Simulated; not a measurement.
# What HF and r²SCAN cost for CHGeZn

CHGeZn (SMILES [Zn][C]#[GeH]) has 4 atoms, and is taken here as neutral and with spin multiplicity 2. A run at the r²SCAN-D4/def2-SVP level (82 basis functions) took 8.4 s, on 1 thread of an Arm Neoverse V1. Every run below took under a minute.

Neighbour distances: Ge–C 1.94 Å, Zn–C 1.97 Å, Ge–H 1.68 Å. Single points, run with an electronic-structure code. Settings: unrestricted. Each one ran with 1 thread of an Arm Neoverse V1.

| Method | Basis | Energy (hartree) | Wall time | Notes |
| --- | --- | --- | --- | --- |
| r²SCAN-D4 | def2-SVP (82 functions) | −3894.32104 | 8.4 s | no search from other starts |
| HF | STO-3G (42 functions) | −3847.05904 | 40 s |  |

No cost ratio is given, since the runs differ in settings. ⟨S²⟩ of the unrestricted determinant reaches 2.79, against 0.75 for a pure spin state.

The r²SCAN-D4/def2-SVP run was launched with `dft run input.yaml --threads 1 --pin off --max-ram 2610MiB --events-out events.jsonl --progress --plain --runs-dir runs`.

Times are wall-clock times, each measured once on a host shared with other jobs, which makes it rough. The times of the program are those of a development build of December 2026. Unless noted, its times include a search for a lower state from other starts. The results hold for the settings shown, and need not be converged.
